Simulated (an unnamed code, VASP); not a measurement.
NaBrF4: PBEsol and r²SCAN

The system is a crystal of composition NaBrF4. A relaxation of cell and atoms at the r²SCAN+rVV10 level (6 atoms, 6×6×6 k mesh) took 78 min in VASP, with 1 MPI rank on an Intel Xeon.

Starting cell: 6 atoms, space group Cmmm, edges of 4.749, 4.749 and 3.956 Å, angles of 90°, 90° and 93.2°, 14.85 Å³ per atom. Relaxation of cell and atoms, computed with VASP 6.6.1. Settings: plane waves to 660 eV with PAW (Br, F, Na_pv); a 6×6×6 k mesh; no spin polarisation. r²SCAN+rVV10 took 78 min with 1 MPI rank on an Intel Xeon. Result: relaxed volume 14.13 Å³/atom, gap 0.15 eV.

The time of r²SCAN+rVV10 includes a first relaxation with PBE, which took 11 min.

Starting cell: 6 atoms, space group P1, edges of 4.782, 4.710 and 3.975 Å, angles of 90.6°, 90.3° and 93.9°, 14.88 Å³ per atom. Relaxation of cell and atoms, run with the unnamed code. Settings: plane waves to 420 eV with PAW; a 4×4×4 k mesh; no spin polarisation; PBEsol. Result: relaxed volume 15.29 Å³/atom, gap 2.98 eV.

Each step of the r²SCAN+rVV10 run was launched with:
    mpirun -np 1 vasp_std > vasp.out

Times are wall-clock times, each measured once on a shared host, where other jobs can slow it. Gaps are read on the k mesh, which can miss the band edges. Results belong to these settings; their convergence is not shown here.
